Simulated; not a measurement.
CH4BFSe at 2 levels of theory: results, times and hardware

CH4BFSe (SMILES C=[Se+][BH2-]F) has 8 atoms, and is taken here as neutral and with spin multiplicity 1. A run at the r²SCAN-D4/def2-SVP level (94 basis functions) finished in 1.7 s, on 2 threads of an Arm Neoverse V1. Every run below took under ten seconds.

Neighbour distances include: C–Se 1.74 Å, B–Se 2.24 Å, B–F 1.35 Å, C–H 1.08 Å. Single points, computed with an electronic-structure code. Each run used 2 threads of an Arm Neoverse V1.

Method     Basis                    Energy (hartree)  Wall time  Notes
r²SCAN-D4  def2-SVP (94 functions)  −2566.24180       1.7 s      no search from other starts
HF         STO-3G (37 functions)    −2535.66245       0.16 s

No cost ratio is given, since the runs differ in settings.

The r²SCAN-D4/def2-SVP run was launched with:
    dft run input.yaml --threads 2 --pin off --max-ram 4350MiB --events-out events.jsonl --progress --plain --runs-dir runs

Each time is the wall time of a single run on a host shared with other jobs, which makes it rough. The program was a development build of December 2026, and later builds may differ in speed. Unless noted, its times include a search for a lower state from other starts. Results belong to these settings; their convergence is not shown here.
